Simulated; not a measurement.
# The cost of calculations on C3H10NO

C3H10NO (SMILES CC[NH+](C)O) has 15 atoms, and is taken here with a charge of +1 and with spin multiplicity 1. A run at the r²SCAN-D4/def2-SVP level (120 basis functions) finished in 6.3 s, on 2 threads of an AMD EPYC (Zen 3). Every run below took under ten seconds.

Neighbour distances include: N–O 1.39 Å, C–N 1.47 to 1.49 Å, C–C 1.52 Å, O–H 0.97 Å. Single points, run with an electronic-structure code. Each one ran with 2 threads of an AMD EPYC (Zen 3).

| Method | Basis | Energy (hartree) | Wall time | Notes |
| --- | --- | --- | --- | --- |
| r²SCAN-D4 | def2-SVP (120 functions) | −249.67374 | 6.3 s | no search from other starts |
| HF | STO-3G (35 functions) | −245.42007 | 0.99 s |  |

No cost ratio is given, since the runs differ in settings.

The r²SCAN-D4/def2-SVP run was launched with `dft run input.yaml --threads 2 --pin off --max-ram 4350MiB --events-out events.jsonl --progress --plain --runs-dir runs`.

Times are wall-clock times, each measured once on a shared host, where other jobs can slow it. The program was a development build of December 2026, and later builds may differ in speed. Unless noted, its times include a search for a lower state from other starts. The results hold for the settings shown, and need not be converged.
